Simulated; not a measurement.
# What PBE and CCSD(T) cost for Si2NH9S

Si2NH9S has 13 atoms, and is taken here as neutral and with spin multiplicity 1. A run at the CCSD(T)/def2-TZVPP level (283 basis functions) took 62 s, on 8 threads of an Intel Xeon Platinum 8259CL (Cascade Lake).

Neighbour distances include: Si–Si 2.35 Å, Si–N 1.73 Å, S–H 1.34 Å, Si–H 1.49 Å. No bond of normal length joins Si2NH7 and H2S, which come within 2.91 Å. The geometry need not be a minimum. Single points, run with an electronic-structure code. Hardware for each run: 8 threads of an Intel Xeon Platinum 8259CL (Cascade Lake).

| Method | Basis | Energy (hartree) | Correlation energy (hartree) | HOMO–LUMO gap (eV) | Wall time | Notes |
| --- | --- | --- | --- | --- | --- | --- |
| BLYP-D4 | def2-TZVPP (283 functions) | −1037.38423 | – | – | 1.7 s |  |
| PBE-D4 | def2-TZVPP (283 functions) | −1036.86053 | – | – | 1.6 s |  |
| B97M-V | def2-TZVPP (283 functions) | −1037.15162 | – | – | 5.5 s |  |
| r²SCAN-D4 | def2-TZVPP (283 functions) | −1037.29402 | – | – | 2.5 s |  |
| HF | STO-3G (41 functions) | −1023.33793 | – | – | 0.15 s |  |
| B3LYP-D4 | def2-TZVPP (283 functions) | −1037.49735 | – | – | 2.2 s |  |
| PBE0-D4 | def2-TZVPP (283 functions) | −1036.96137 | – | 6.92 | 2.4 s |  |
| ωB97M-V | def2-TZVPP (283 functions) | −1037.29501 | – | – | 5.5 s |  |
| B2PLYP | def2-TZVPP (283 functions) | −1036.98610 | – | – | 4.0 s | 16 frozen orbitals |
| MP2 | def2-QZVPP (537 functions) | −1035.91420 | −0.72179 | – | 17 s | 16 frozen orbitals |
| RPA@PBE | def2-TZVPP (283 functions) | −1036.32448 | −1.22361 | – | 3.5 s | 16 frozen orbitals |
| CCSD(T) | def2-TZVPP (283 functions) | −1035.93168 | −0.77196 | – | 62 s | 16 frozen orbitals |

On like hardware and at like settings, B2PLYP/def2-TZVPP took about 2.6 times as long as PBE-D4/def2-TZVPP, RPA@PBE/def2-TZVPP about 2.3 times and CCSD(T)/def2-TZVPP about 40 times. No ratio to PBE-D4/def2-TZVPP is drawn for MP2/def2-QZVPP, since the runs differ in settings.

The CCSD(T)/def2-TZVPP run was launched with `dft run in.yaml --threads 8 --pin off --events-out ev --progress --plain --max-ram 19148MiB`.

Times are wall-clock times, each measured once on a host shared with other jobs, which makes it rough. The program was a development build of December 2026, and later builds may differ in speed. Unless noted, its times include a search for a lower state from other starts. Results belong to these settings; their convergence is not shown here.
